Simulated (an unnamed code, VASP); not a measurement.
# Si48O at 3 levels of theory: results, times and hardware

The system is a slab of composition Si48O. A run at the HSE06 level (49 atoms, 2×2×1 k mesh) needed 26 s in the unnamed code, on one NVIDIA GB200 GPU and 8 threads of an Arm Neoverse V2.

Cell: 49 atoms, edges of 7.683, 7.683 and 28.940 Å, angles of 90°. Single points with forces, populations and analysis of states, run with the unnamed code. Settings: a 2×2×1 k mesh; no spin polarisation. Each run used one NVIDIA GB200 GPU and 8 threads of an Arm Neoverse V2.

| Method | Basis | Gap (eV) | Largest force (eV/Å) | Wall time |
| --- | --- | --- | --- | --- |
| r²SCAN | PAW, 500 eV | 0.17 | 0.401 | 3.8 s |
| HSE06 | PAW, 420 eV | 0.30 | 0.784 | 26 s |

No cost ratio is given, since the runs differ in settings.

The cell is the same as above. Single point with forces and stress, computed with VASP 6.6.1. Settings: plane waves to 520 eV with PAW (O, Si); a 3×3×1 k mesh; no spin polarisation; PBEsol with 1 MPI rank on an AMD EPYC (Zen 5). Result: gap 0.10 eV, largest force 0.267 eV/Å.

The HSE06 run was launched with `dft run in.yaml --threads 8 --pin off --max-ram 118750MiB --runs-dir r --events-out ev --progress --plain --backend cuda --devices 0, --max-vram 170GiB`.

Each time is the wall time of a single run on a host shared with other jobs, which makes it rough. Other jobs may have used the GPU too. The times of the unnamed code are those of a development build of December 2026. Gaps lie between the cell's highest filled and lowest empty level on the k mesh. The results hold for the settings shown, and need not be converged.
